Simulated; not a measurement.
# C3H9NSi at 2 levels of theory: results, times and hardware

C3H9NSi has 14 atoms, and is taken here with a charge of +1 and with spin multiplicity 2. A run at the ωB97X-V/def2-TZVPP level (292 basis functions) took 90 s, on 4 threads of an Arm Neoverse V1.

Neighbour distances include: Si–C 1.88 to 1.89 Å, C–N 1.45 Å, C–C 1.55 Å, Si–H 1.49 Å. Single point, computed with an electronic-structure code. Settings: def2-mTZVPP (153 functions); unrestricted. r²SCAN0 took 11 s on 4 threads of an Arm Neoverse V1. Result: energy −463.52788 hartree.

Another geometry was used too. Neighbour distances: C–N 1.81 Å, N–H 1.26 to 1.27 Å. No bond of normal length joins its 11 pieces, which come within 1.36 Å. The geometry need not be a minimum. Single point, computed with an electronic-structure code. Settings: def2-TZVPP (292 functions); unrestricted. ωB97X-V took 90 s on 4 threads of an Arm Neoverse V1. Result: energy −463.12101 hartree.

The ωB97X-V/def2-TZVPP run was launched with `dft run in.yaml --threads 4 --pin off --events-out ev --progress --plain --max-ram 10444MiB`.

Times are wall-clock times, each measured once on a host shared with other jobs, which makes it rough. The times of the program are those of a development build of December 2026. Unless noted, its times include a search for a lower state from other starts. The results hold for the settings shown, and need not be converged.
